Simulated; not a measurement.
# How long does RPA@PBE take for Ga2Sb?

Ga2Sb has 3 atoms, and is taken here with a charge of +1 and with spin multiplicity 5, which need not be its ground state. A run at the RPA@PBE/def2-TZVP level (146 basis functions) took 3.3 s, on 4 threads of an Arm Neoverse V2, building on an earlier run. Every run below took under ten seconds.

Neighbour distances: Ga–Sb 2.89 Å, Ga–Ga 2.97 Å. Single points, computed with an electronic-structure code. Settings: unrestricted; no search from other starts. Each one ran with 4 threads of an Arm Neoverse V2.

| Method | Basis | Energy (hartree) | Correlation energy (hartree) | Wall time | Notes |
| --- | --- | --- | --- | --- | --- |
| PBE-D4 | def2-TZVP (146 functions) | −4089.11491 | – | 1.9 s | core potential; started from an earlier run |
| revPBE-D4 | def2-TZVP (146 functions) | −4089.47640 | – | 1.7 s | core potential; started from an earlier run |
| r²SCAN-D4 | def2-TZVP (146 functions) | −4089.75711 | – | 4.4 s | core potential; started from an earlier run |
| HF | STO-3G (63 functions) | −10053.18613 | – | 3.4 s |  |
| BHLYP-D4 | def2-TZVP (146 functions) | −4089.58725 | – | 3.3 s | core potential; started from an earlier run |
| LC-ωPBE | def2-TZVP (146 functions) | −4089.18025 | – | 3.0 s | core potential; started from an earlier run |
| PBE0-D4 | def2-TZVP (146 functions) | −4089.19622 | – | 3.5 s | core potential; started from an earlier run |
| B2PLYP | def2-TZVP (146 functions) | −4088.74954 | – | 4.3 s | 22 frozen orbitals; core potential; started from an earlier run |
| MP2 | def2-TZVP (146 functions) | −4086.22373 | −0.67015 | 2.4 s | 22 frozen orbitals; core potential; started from an earlier run |
| RPA@PBE | def2-TZVP (146 functions) | −4086.47187 | −0.97984 | 3.3 s | 22 frozen orbitals; core potential; started from an earlier run |

No ratio to PBE-D4/def2-TZVP is drawn for the higher levels, because of a start from an earlier run. ⟨S²⟩ of the unrestricted determinant reaches 6.62, against 6.00 for a pure spin state.

The RPA@PBE/def2-TZVP run was launched with `dft run in.yaml --threads 4 --pin off --events-out ev --progress --plain --max-ram 3916MiB`.

Times are wall-clock times, each measured once on a host shared with other jobs, which makes it rough. The times of the program are those of a development build of December 2026. Results belong to these settings; their convergence is not shown here.
